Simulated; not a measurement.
How long does CCSD(T) take for Zn3S3?

Zn3S3 has 6 atoms, and is taken here as neutral and with spin multiplicity 1. A run at the CCSD(T)/def2-SVP level (147 basis functions) took 23 s, on 4 threads of an Intel Xeon Platinum 8259CL (Cascade Lake), building on an earlier run. Every run below took under a minute.

Neighbour distances: Zn–Zn 2.57 to 2.64 Å, Zn–S 2.18 to 2.24 Å, S–S 2.16 Å. Single points, computed with an electronic-structure code. Settings: no search from other starts; started from an earlier run. Each one ran with 4 threads of an Intel Xeon Platinum 8259CL (Cascade Lake).

Method     Basis                      Energy (hartree)  Correlation energy (hartree)  HOMO–LUMO gap (eV)  Dipole (D)  Wall time  Notes
LDA        def2-TZVP (255 functions)  −6520.18814       –                             1.09                –           2.9 s
PBE-D4     def2-TZVP (255 functions)  −6531.64410       –                             1.17                3.97        5.5 s      also forces
r²SCAN-D4  def2-TZVP (255 functions)  −6532.81380       –                             1.43                –           9.0 s
BHLYP-D4   def2-TZVP (255 functions)  −6532.80857       –                             4.46                –           13 s
PBE0-D4    def2-TZVP (255 functions)  −6531.78085       –                             2.83                –           14 s
CCSD(T)    def2-SVP (147 functions)   −6526.27353       −1.27700                      –                   –           23 s       42 frozen orbitals

No ratio to PBE-D4/def2-TZVP is drawn for the higher levels, since the runs differ in settings.

The CCSD(T)/def2-SVP run was launched with:
    dft run in.yaml --threads 4 --pin off --events-out ev --progress --plain --max-ram 8704MiB

Each time is the wall time of a single run on a host shared with other jobs, which makes it rough. The program was a development build of December 2026, and later builds may differ in speed. Results belong to these settings; their convergence is not shown here.
